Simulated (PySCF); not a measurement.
# C4H5F5O at 3 levels of theory: results, times and hardware

C4H5F5O (SMILES OCCC(F)(F)C(F)(F)F) has 15 atoms, and is taken here as neutral and with spin multiplicity 1. An NMR calculation at the PBE0/pcSseg-1 level (195 basis functions) took 32 s in PySCF, on 1 thread of an Arm Neoverse V2. Every run below took under a minute.

Neighbour distances include: C–F 1.33 to 1.36 Å, C–O 1.40 Å, C–C 1.52 to 1.55 Å, O–H 0.96 Å. NMR calculations, run with PySCF 2.14.0 (with in-house routines). Settings: density fitting. Hardware for each run: 1 thread of an Arm Neoverse V2.

| Method | Basis | Mean C shielding (ppm) | Mean H shielding (ppm) | HOMO–LUMO gap (eV) | Wall time | Notes |
| --- | --- | --- | --- | --- | --- | --- |
| BLYP | IGLO-II (250 functions) | 85.7 | 29.67 | 6.43 | 42 s | also field gradients |
| B97-2 | def2-SVPD (258 functions) | 109.8 | 29.40 | 8.42 | 39 s |  |
| PBE0 | pcSseg-1 (195 functions) | 97.7 | 29.09 | 9.21 | 32 s | also field gradients and fields on a grid |

No ratio to BLYP/IGLO-II is drawn for B97-2/def2-SVPD or PBE0/pcSseg-1, since the runs differ in settings.

Times are wall-clock times, each measured once on a host shared with other jobs, which makes it rough. The results hold for the settings shown, and need not be converged.
